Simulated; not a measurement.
# How long does PBE0 take for K3H3?

K3H3 has 6 atoms, and is taken here as neutral and with spin multiplicity 3, which need not be its ground state. A run at the PBE0-D4/def2-TZVP level (117 basis functions) needed 62 s, on 4 threads of an Intel Xeon at 2.5 GHz. Every run below took under five minutes.

Neighbour distances: K–K 4.34 Å, K–H 2.47 Å. Single points, run with an electronic-structure code. Settings: def2-TZVP (117 functions); unrestricted; no search from other starts. Each one ran with 4 threads of an Intel Xeon at 2.5 GHz.

| Method | Energy (hartree) | Wall time | Notes |
| --- | --- | --- | --- |
| PBE-D4 | −1800.75953 | 29 s | started from an earlier run |
| r²SCAN-D4 | −1801.30038 | 59 s | started from an earlier run |
| PBE0-D4 | −1800.89105 | 62 s |  |

No ratio to PBE-D4 is drawn for r²SCAN-D4 or PBE0-D4, because of different settings or a start from an earlier run.

The PBE0-D4 run was launched with `dft run in.yaml --threads 4 --pin off --events-out ev --progress --plain --max-ram 3916MiB`.

Times are wall-clock times, each measured once on a host shared with other jobs, which makes it rough. The program was a development build of December 2026, and later builds may differ in speed. The results hold for the settings shown, and need not be converged.
